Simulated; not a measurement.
CH4BNO: results and run times by method

CH4BNO (SMILES OB1CN1) has 8 atoms, and is taken here as neutral and with spin multiplicity 1. A run at the CCSD(T)/def2-TZVPP level (180 basis functions) finished in 42 s, on 2 threads of an Arm Neoverse V1.

Neighbour distances include: B–O 1.35 Å, C–N 1.49 Å, B–N 1.36 Å, B–C 1.54 Å. Single points, run with an electronic-structure code. Hardware for each run: 2 threads of an Arm Neoverse V1.

Method     Basis                       Energy (hartree)  Correlation energy (hartree)  HOMO–LUMO gap (eV)  Dipole (D)  Wall time  Notes
BLYP-D4    def2-TZVPP (180 functions)  −195.39389        –                             5.52                –           1.9 s
revPBE-D4  def2-TZVPP (180 functions)  −195.39914        –                             5.69                –           1.9 s
B97M-V     def2-TZVPP (180 functions)  −195.42378        –                             6.24                –           7.5 s
r²SCAN-D4  def2-TZVPP (180 functions)  −195.33540        –                             6.63                1.11        4.2 s      also forces
HSE06-D4   def2-TZVPP (180 functions)  −195.21062        –                             7.12                –           2.4 s
LC-ωPBE    def2-TZVPP (180 functions)  −195.31922        –                             12.70               –           2.1 s
PBE0-D4    def2-TZVPP (180 functions)  −195.22107        –                             7.89                –           2.1 s
PBE-QIDH   def2-TZVPP (180 functions)  −195.18713        –                             –                   –           3.7 s      4 frozen orbitals
MP2        def2-QZVPP (348 functions)  −195.06358        −0.75839                      –                   –           13 s       4 frozen orbitals
RPA@PBE    def2-TZVPP (180 functions)  −195.37497        −1.11793                      –                   –           3.9 s      4 frozen orbitals
CCSD(T)    def2-TZVPP (180 functions)  −195.05178        −0.75599                      –                   –           42 s       4 frozen orbitals

On like hardware and at like settings, PBE-QIDH/def2-TZVPP took about 1.9 times as long as BLYP-D4/def2-TZVPP, RPA@PBE/def2-TZVPP about 2.0 times and CCSD(T)/def2-TZVPP about 22 times. No ratio to BLYP-D4/def2-TZVPP is drawn for r²SCAN-D4/def2-TZVPP or MP2/def2-QZVPP, since the runs differ in settings.

The CCSD(T)/def2-TZVPP run was launched with:
    dft run in.yaml --threads 2 --pin off --events-out ev --progress --plain --max-ram 4352MiB

Each time is the wall time of a single run on a shared host, where other jobs can slow it. The times of the program are those of a development build of December 2026. Unless noted, its times include a search for a lower state from other starts. The results hold for the settings shown, and need not be converged.
